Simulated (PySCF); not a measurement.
# Timings for C7H14N2: KT2 and PBE0

C7H14N2 (SMILES C=CC(=CN(C)C)CN) has 23 atoms, and is taken here as neutral and with spin multiplicity 1. An NMR calculation at the PBE0/6-31G* level (154 basis functions) finished in 36 s in PySCF, on 1 thread of an Intel Xeon Platinum 8259CL (Cascade Lake). Every run below took under five minutes.

Neighbour distances: C–N 1.37 to 1.46 Å, C–C 1.33 to 1.52 Å, N–H 1.02 Å, C–H 1.08 to 1.10 Å. NMR calculations, run with PySCF 2.14.0 (with in-house routines). Settings: density fitting. Each one ran with 1 thread of an Intel Xeon Platinum 8259CL (Cascade Lake).

| Method | Basis | Mean C shielding (ppm) | Mean H shielding (ppm) | HOMO–LUMO gap (eV) | Wall time |
| --- | --- | --- | --- | --- | --- |
| KT2 | cc-pVDZ (196 functions) | 111.7 | 28.34 | 3.11 | 93 s |
| PBE0 | 6-31G* (154 functions) | 109.2 | 29.07 | 5.03 | 36 s |

No cost ratio is given, since the runs differ in settings.

Times are wall-clock times, each measured once on a host shared with other jobs, which makes it rough. Results belong to these settings; their convergence is not shown here.
